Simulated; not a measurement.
# The cost of calculations on BeAlSiH3

BeAlSiH3 has 6 atoms, and is taken here as neutral and with spin multiplicity 1. A run at the CCSD(T)/def2-TZVPP level (145 basis functions) needed 9.0 s, on 2 threads of an Arm Neoverse V1. Every run below took under ten seconds.

Neighbour distances include: Al–Si 2.25 Å, Be–Si 2.17 Å, Be–Al 2.70 Å, Si–H 1.62 Å. Single points, computed with an electronic-structure code. Each run used 2 threads of an Arm Neoverse V1.

| Method | Basis | Energy (hartree) | Correlation energy (hartree) | HOMO–LUMO gap (eV) | Dipole (D) | Wall time | Notes |
| --- | --- | --- | --- | --- | --- | --- | --- |
| PBE0 | def2-TZVPD (135 functions) | −548.15245 | – | 4.39 | 1.80 | 2.5 s | also forces |
| CCSD(T) | def2-TZVPP (145 functions) | −547.49788 | −0.33031 | – | – | 9.0 s | 10 frozen orbitals |

No cost ratio is given, since the runs differ in settings.

The CCSD(T)/def2-TZVPP run was launched with `dft run input.yaml --threads 2 --pin off --max-ram 4350MiB --events-out events.jsonl --progress --plain --runs-dir runs`.

Times are wall-clock times, each measured once on a shared host, where other jobs can slow it. The program was a development build of December 2026, and later builds may differ in speed. Unless noted, its times include a search for a lower state from other starts. Results belong to these settings; their convergence is not shown here.
